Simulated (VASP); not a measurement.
# TaAl24N25 at 2 levels of theory: results, times and hardware

The system is a slab of composition TaAl24N25. A run at the HSE06 level (50 atoms, 1×1×1 k mesh) took 51 min in VASP, with 4 MPI ranks on an Intel Xeon Platinum 8375C (Ice Lake).

Cell: 50 atoms, edges of 15.569, 15.569 and 15.000 Å, angles of 90°, 90° and 120°. Single points with forces and stress, computed with VASP 6.6.1. Settings: plane waves to 520 eV with PAW (Al, N, Ta_pv); a 1×1×1 k mesh; no spin polarisation.

| Method | Gap (eV) | Largest force (eV/Å) | Wall time | Hardware | Notes |
| --- | --- | --- | --- | --- | --- |
| PBEsol | 0.91 | 0.104 | 26 min | 1 MPI rank, Intel Xeon | also fields on a grid |
| HSE06 | 1.44 | 0.345 | 51 min | 4 MPI ranks, Intel Xeon Platinum 8375C (Ice Lake) | PRECFOCK = Fast |

No ratio is drawn from the two times, since the runs differ in hardware and settings. From PBEsol to HSE06 the gap goes from 0.91 to 1.44 eV. The time of HSE06 includes a first step with PBE, which took 8.0 min.

Each step of the HSE06 run was launched with `mpirun -np 4 vasp_gam > vasp.out`.

Times are wall-clock times, each measured once on a host shared with other jobs, which makes it rough. Gaps lie between the cell's highest filled and lowest empty level on the k mesh. The results hold for the settings shown, and need not be converged.
